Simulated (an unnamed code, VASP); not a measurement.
# Ba2SeS at 4 levels of theory: results, times and hardware

The system is a crystal of composition Ba2SeS.

Cell: 4 atoms, space group R-3m, edges of 8.007 Å, angles of 33.5°, 34.88 Å³ per atom. Single points, computed with the unnamed code. Settings: no spin polarisation.

| Method | Basis | k mesh | Gap (eV) | Pressure (GPa) | Largest force (eV/Å) | Hardware | Notes |
| --- | --- | --- | --- | --- | --- | --- | --- |
| PBE | PAW, 420 eV | 6×6×6 | 2.08 | 0.1 | 0.017 | 2 threads, Arm Neoverse V2 | also forces, stress and bands on a path |
| r²SCAN | PAW, 500 eV | 4×4×4 | 2.43 | 0.0 | 0.000 | 4 threads, Arm Neoverse N1 | also forces and stress |
| HSE06 | PAW, 420 eV | 4×4×4 | 2.93 | −0.3 | 0.007 | 4 threads, Arm Neoverse N1 | also forces and stress |
| G₀W₀@PBE | PAW, 420 eV | 4×4×4 | 3.30 | – | – | 2 threads, Arm Neoverse N1 | 524 empty bands; screening to 140 eV; contour deformation |

No ratio to PBE is drawn for r²SCAN, HSE06 or G₀W₀@PBE, since the runs differ in hardware and settings. The 3.30 eV of G₀W₀@PBE is a quasiparticle gap; its starting point has 2.08 eV.

The cell is the same as above. Single points, computed with VASP 6.6.1. Settings: no spin polarisation.

| Method | Basis | k mesh | Gap (eV) | Pressure (GPa) | Largest force (eV/Å) | Wall time | Hardware | Notes |
| --- | --- | --- | --- | --- | --- | --- | --- | --- |
| PBE | PAW (Ba_sv, S, Se), 520 eV | 6×6×6 | 1.99 | 0.6 | 0.017 | 1.9 min | 1 MPI rank, Intel Xeon 6975P-C (Granite Rapids) | also forces and stress |
| r²SCAN | PAW (Ba_sv, S, Se), 520 eV | 6×6×6 | 2.35 | 0.5 | 0.000 | 7.2 min | 1 MPI rank, Intel Xeon 6975P-C (Granite Rapids) | also forces and stress |
| HSE06 | PAW (Ba_sv, S, Se), 400 eV | 4×4×4 | 2.85 | 0.2 | 0.002 | 2.5 h | 1 MPI rank, Intel Xeon | also forces and stress |
| G₀W₀@PBE | PAW (Ba_sv_GW, S_GW, Se_GW), 500 eV | 4×4×4 | 3.14 | – | – | 71 min | 1 MPI rank, AMD EPYC (Zen 5) | 242 bands; screening to 80 eV; PRECFOCK = Fast |

No ratio to PBE is drawn for r²SCAN, HSE06 or G₀W₀@PBE, because of different hardware or settings or possibly different loads on the hosts. The gap is 0.36 eV wider with r²SCAN than with PBE. The 3.14 eV of G₀W₀@PBE is a quasiparticle gap; its starting point has 2.08 eV. The times of r²SCAN and HSE06 include a first step with PBE, which took 93 s and 73 s. Of the 71 min for G₀W₀@PBE, the GW step itself took 48 min.

Starting cell: 4 atoms, space group R-3m, edges of 8.012 Å, angles of 33.6°, 34.99 Å³ per atom. Relaxation of cell and atoms, computed with VASP 6.6.1. Settings: plane waves to 550 eV with PAW (Ba_sv, S, Se); a 6×6×6 k mesh; no spin polarisation. r²SCAN took 76 min with 1 MPI rank on an Intel Xeon. Result: relaxed volume 35.31 Å³/atom, gap 2.37 eV.

The time of r²SCAN includes a first relaxation with PBE, which took 14 min.

The G₀W₀@PBE (unnamed code) run was launched with `dft run input.yaml --threads 2 --pin off --max-ram 3686MiB --backend cpu --events-out ev --progress --plain --runs-dir out`.

Each time is the wall time of a single run on a host shared with other jobs, which makes it rough. Gaps are read on the k mesh, which can miss the band edges. The results hold for the settings shown, and need not be converged.
